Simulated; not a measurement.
# C2H4CuN at 3 levels of theory: results, times and hardware

C2H4CuN has 8 atoms, and is taken here as neutral and with spin multiplicity 3, which need not be its ground state. A run at the PBE0-D4/def2-TZVP level (162 basis functions) finished in 35 s, on 4 threads of an Arm Neoverse V1. Every run below took under a minute.

Neighbour distances: Cu–C 1.86 Å, C–N 1.17 to 1.41 Å, Cu–H 1.53 Å, C–H 1.10 Å. Single points, computed with an electronic-structure code. Settings: def2-TZVP (162 functions); unrestricted; no search from other starts. Each run used 4 threads of an Arm Neoverse V1.
- PBE-D4 (started from an earlier run): 9.5 s; energy −1773.36943 hartree
- r²SCAN-D4 (started from an earlier run): 15 s; energy −1773.68982 hartree
- PBE0-D4: 35 s; energy −1773.37049 hartree

No ratio to PBE-D4 is drawn for r²SCAN-D4 or PBE0-D4, because of different settings or a start from an earlier run.

The PBE0-D4 run was launched with `dft run in.yaml --threads 4 --pin off --events-out ev --progress --plain --max-ram 3916MiB`.

Each time is the wall time of a single run on a shared host, where other jobs can slow it. The times of the program are those of a development build of December 2026. The results hold for the settings shown, and need not be converged.
